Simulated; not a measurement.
# What PBEsol and HSE06 cost for Cd16Te16

The system is a slab of composition Cd16Te16. A run at the HSE06 level (32 atoms, 3×4×1 k mesh) took 2.1 min, on one NVIDIA GB300 GPU and 8 threads of an Arm Neoverse V2.

Cell: 32 atoms, edges of 7.513, 4.584 and 42.115 Å, angles of 90°. Single point with forces, populations and analysis of states, computed with an electronic-structure code. Settings: plane waves to 420 eV with PAW; a 3×4×1 k mesh; no spin polarisation. HSE06 took 2.1 min on one NVIDIA GB300 GPU and 8 threads of an Arm Neoverse V2. Result: gap 1.81 eV, largest force 0.143 eV/Å.

Starting cell: 32 atoms, edges of 7.513, 4.584 and 42.115 Å, angles of 90°. Its atoms' positions may differ from those above. Relaxation of the atoms, run with an electronic-structure code. Further output: populations. Settings: plane waves to 420 eV with PAW; a 4×6×1 k mesh; no spin polarisation. PBEsol took 47 s on one NVIDIA GB300 GPU and 8 threads of an Arm Neoverse V2. Result: gap 0.91 eV.

The HSE06 run was launched with `dft run in.yaml --threads 8 --pin off --max-ram 118750MiB --runs-dir r --events-out ev --progress --plain --backend cuda --devices 0,`.

Each time is the wall time of a single run on a shared host, where other jobs can slow it. Other jobs may have used the GPU too. The program was a development build of December 2026, and later builds may differ in speed. Gaps lie between the cell's highest filled and lowest empty level on the k mesh. Results belong to these settings; their convergence is not shown here.
